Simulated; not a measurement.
# Timings for C3H9FO2Si: r²SCAN and PBE0

C3H9FO2Si (SMILES CC(CF)[SiH](O)O) has 16 atoms, and is taken here as neutral and with spin multiplicity 3, which need not be its ground state. A run at the PBE0/def2-SVPD level (225 basis functions) finished in 17 s, on 4 threads of an Intel Xeon 6975P-C (Granite Rapids).

Neighbour distances include: Si–O 1.66 Å, Si–C 1.89 Å, C–F 1.41 Å, C–C 1.52 to 1.53 Å. Single point, computed with an electronic-structure code. Settings: def2-SVPD (225 functions); unrestricted. PBE0 took 17 s on 4 threads of an Intel Xeon 6975P-C (Granite Rapids). Result: energy −658.49539 hartree.

Another geometry was used too. Neighbour distances include: Si–O 1.62 to 1.63 Å, Si–C 1.91 Å, C–F 1.39 Å, C–C 1.52 to 1.53 Å. Single point, run with an electronic-structure code. Settings: def2-SVP (147 functions); unrestricted; no search from other starts. r²SCAN-D4 took 2.3 s on 4 threads of an Intel Xeon 6975P-C (Granite Rapids). Result: energy −658.75080 hartree.

The PBE0/def2-SVPD run was launched with `dft run input.yaml --threads 4 --pin off --max-ram 7830MiB --events-out events.jsonl --progress --plain --runs-dir runs`.

Times are wall-clock times, each measured once on a shared host, where other jobs can slow it. The times of the program are those of a development build of December 2026. Unless noted, its times include a search for a lower state from other starts. The results hold for the settings shown, and need not be converged.
